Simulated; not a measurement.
How long does CCSD(T) take for B2SiNH7?

B2SiNH7 (SMILES BB(N)[SiH3]) has 11 atoms, and is taken here as neutral and with spin multiplicity 1. A run at the CCSD(T)/def2-TZVPP level (233 basis functions) finished in 2.7 min, on 2 threads of an Intel Xeon Platinum 8581C (Emerald Rapids).

Neighbour distances include: B–Si 2.05 Å, B–N 1.39 Å, B–B 1.64 Å, Si–H 1.49 to 1.50 Å. Single points, run with an electronic-structure code. Each run used 2 threads of an Intel Xeon Platinum 8581C (Emerald Rapids).

Method        Basis                       Energy (hartree)  Correlation energy (hartree)  HOMO–LUMO gap (eV)  Dipole (D)  Wall time  Notes
LDA           def2-TZVPP (233 functions)  −395.95379        –                             3.30                –           0.95 s
BLYP-D4       def2-TZVPP (233 functions)  −398.15136        –                             3.52                –           1.8 s
B97M-V        def2-TZVPP (233 functions)  −398.13462        –                             3.97                –           5.5 s
r²SCAN-D4     def2-TZVPP (233 functions)  −398.09704        –                             4.01                2.50        2.8 s      also forces
CAM-B3LYP-D4  def2-TZVPP (233 functions)  −398.14330        –                             7.94                –           2.6 s
HSE06-D4      def2-TZVPP (233 functions)  −397.91967        –                             4.77                –           2.3 s
PBE0-D4       def2-TZVPP (233 functions)  −397.93408        –                             5.55                –           2.0 s
B2PLYP        def2-TZVPP (233 functions)  −397.96872        –                             –                   –           4.0 s      8 frozen orbitals
MP2           def2-QZVPP (451 functions)  −397.46622        −0.57943                      –                   –           17 s       8 frozen orbitals
RPA@PBE       def2-TZVPP (233 functions)  −397.81737        −0.99204                      –                   –           3.8 s      8 frozen orbitals
CCSD(T)       def2-TZVPP (233 functions)  −397.49294        −0.62030                      –                   –           2.7 min    8 frozen orbitals

At the same numerical settings on the same kind of machine, B2PLYP/def2-TZVPP took about 2.3 times as long as BLYP-D4/def2-TZVPP, RPA@PBE/def2-TZVPP about 2.1 times and CCSD(T)/def2-TZVPP about 91 times. No ratio to BLYP-D4/def2-TZVPP is drawn for r²SCAN-D4/def2-TZVPP or MP2/def2-QZVPP, since the runs differ in settings.

The CCSD(T)/def2-TZVPP run was launched with:
    dft run in.yaml --threads 2 --pin off --events-out ev --progress --plain --max-ram 4352MiB

Each time is the wall time of a single run on a host shared with other jobs, which makes it rough. The times of the program are those of a development build of December 2026. Unless noted, its times include a search for a lower state from other starts. Results belong to these settings; their convergence is not shown here.
